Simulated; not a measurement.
Pb3Te3 at 3 levels of theory: results, times and hardware

Pb3Te3 has 6 atoms, and is taken here as neutral and with spin multiplicity 1. A run at the PBE0-D4/def2-TZVP level (300 basis functions) needed 20 s, on 4 threads of an Intel Xeon at 2.7 GHz.

Neighbour distances: Pb–Te 2.93 to 3.13 Å. Single points, computed with an electronic-structure code. Settings: def2-TZVP (300 functions); no search from other starts; core potential. Each one ran with 4 threads of an Intel Xeon at 2.7 GHz.

Method   Energy (hartree)  HOMO–LUMO gap (eV)  Wall time  Notes
PBE-D4   −1383.10974       0.40                8.5 s      started from an earlier run
PBE0-D4  −1383.05277       1.71                20 s
ωB97M-V  −1382.67958       5.02                49 s       started from an earlier run

No ratio to PBE-D4 is drawn for PBE0-D4 or ωB97M-V, because of different settings or a start from an earlier run.

The PBE0-D4 run was launched with:
    dft run in.yaml --threads 4 --pin off --events-out ev --progress --plain --max-ram 6963MiB

Each time is the wall time of a single run on a shared host, where other jobs can slow it. The program was a development build of December 2026, and later builds may differ in speed. The results hold for the settings shown, and need not be converged.
